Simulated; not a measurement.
Timings for Ba7Ti8BiO24: r²SCAN and HSE06

The system is a supercell of composition Ba7Ti8BiO24 with a charge of +1 per cell. A run at the HSE06 level (40 atoms, 1×1×1 shifted k mesh) finished in 92 s, on 7 threads of an Arm Neoverse V2.

Cell: 40 atoms, edges of 7.940 Å, angles of 90°, 12.52 Å³ per atom. Single points with forces, populations and analysis of states, run with an electronic-structure code. Settings: a 1×1×1 shifted k mesh; no spin polarisation; symmetry off. Each one ran with 7 threads of an Arm Neoverse V2.

Method  Basis        Gap (eV)  Largest force (eV/Å)  Wall time
r²SCAN  PAW, 500 eV  3.26      0.112                 16 s
HSE06   PAW, 420 eV  4.45      0.345                 92 s

No ratio is drawn from the two times, since the runs differ in settings.

The HSE06 run was launched with:
    dft run in.yaml --threads 7 --pin off --max-ram 13300MiB --runs-dir r --events-out ev --progress --plain

Each time is the wall time of a single run on a shared host, where other jobs can slow it. The program was a development build of December 2026, and later builds may differ in speed. Gaps lie between the cell's highest filled and lowest empty level on the k mesh. The 1×1×1 mesh is coarse, and a denser one would cost more. The results hold for the settings shown, and need not be converged.
